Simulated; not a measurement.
# HfAl95N96 at 2 levels of theory: results, times and hardware

The system is a supercell of composition HfAl95N96 with a charge of +1 per cell. A run at the HSE06 level (192 atoms, 1×1×1 shifted k mesh) needed 82 s, on one NVIDIA GB200 GPU and 8 threads of an Arm Neoverse V2.

Cell: 192 atoms, edges of 12.455, 16.180 and 9.967 Å, angles of 90°, 10.46 Å³ per atom. Single point with forces, populations and analysis of states, computed with an electronic-structure code. Settings: plane waves to 420 eV with PAW; a 1×1×1 shifted k mesh; no spin polarisation; symmetry off. HSE06 took 82 s on one NVIDIA GB200 GPU and 8 threads of an Arm Neoverse V2. Result: gap 5.86 eV, largest force 0.104 eV/Å.

Starting cell: 192 atoms, edges of 12.455, 16.180 and 9.967 Å, angles of 90°, 10.46 Å³ per atom. Its atoms' positions may differ from those above. Relaxation of the atoms, computed with an electronic-structure code. Further output: populations. Settings: plane waves to 420 eV with PAW; a 1×1×1 shifted k mesh; no spin polarisation; symmetry off. PBEsol took 9.1 s on one NVIDIA GB200 GPU and 8 threads of an Arm Neoverse V2. Result: gap 4.43 eV.

The HSE06 run was launched with `dft run in.yaml --threads 8 --pin off --max-ram 118750MiB --runs-dir r --events-out ev --progress --plain --backend cuda --devices 0, --max-vram 170GiB`.

Times are wall-clock times, each measured once on a shared host, where other jobs can slow it. Other jobs may have used the GPU too. The program was a development build of December 2026, and later builds may differ in speed. Gaps lie between the cell's highest filled and lowest empty level on the k mesh. The results hold for the settings shown, and need not be converged.
